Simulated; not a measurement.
# Timings for Zn13H30S13: PBE, PBE0 and more

Zn13H30S13 has 56 atoms, and is taken here with a charge of −1 and with spin multiplicity 2. A run at the PBE0-D4/def2-TZVP level (1285 basis functions) needed 33 s, on one NVIDIA H100 GPU and 11 threads of an AMD EPYC 7R13 (Zen 3).

Neighbour distances: Zn–Zn 2.72 Å, Zn–S 2.29 to 2.65 Å, Zn–H 1.55 to 1.75 Å, S–H 1.36 to 1.37 Å. Single points, computed with an electronic-structure code. Settings: def2-TZVP (1285 functions); unrestricted; no search from other starts; density fitting. Each run used one NVIDIA H100 GPU and 11 threads of an AMD EPYC 7R13 (Zen 3).

| Method | Energy (hartree) | Wall time | Notes |
| --- | --- | --- | --- |
| PBE-D4 | −28321.74580 | 16 s | started from an earlier run |
| PBE0-D4 | −28322.42832 | 33 s |  |
| r²SCANh-D4 | −28326.70651 | 29 s | started from an earlier run |

No ratio to PBE-D4 is drawn for PBE0-D4 or r²SCANh-D4, because of different settings or a start from an earlier run. The highest filled level lies above zero in at least one run, where the extra charge is then held only by the finite basis.

The PBE0-D4 run was launched with `dft run in.yaml --threads 11 --pin off --events-out ev --progress --plain --max-ram 174080MiB --backend cuda --devices 0, --max-vram 75GiB`.

Each time is the wall time of a single run on a shared host, where other jobs can slow it. The times of the program are those of a development build of December 2026. The results hold for the settings shown, and need not be converged.
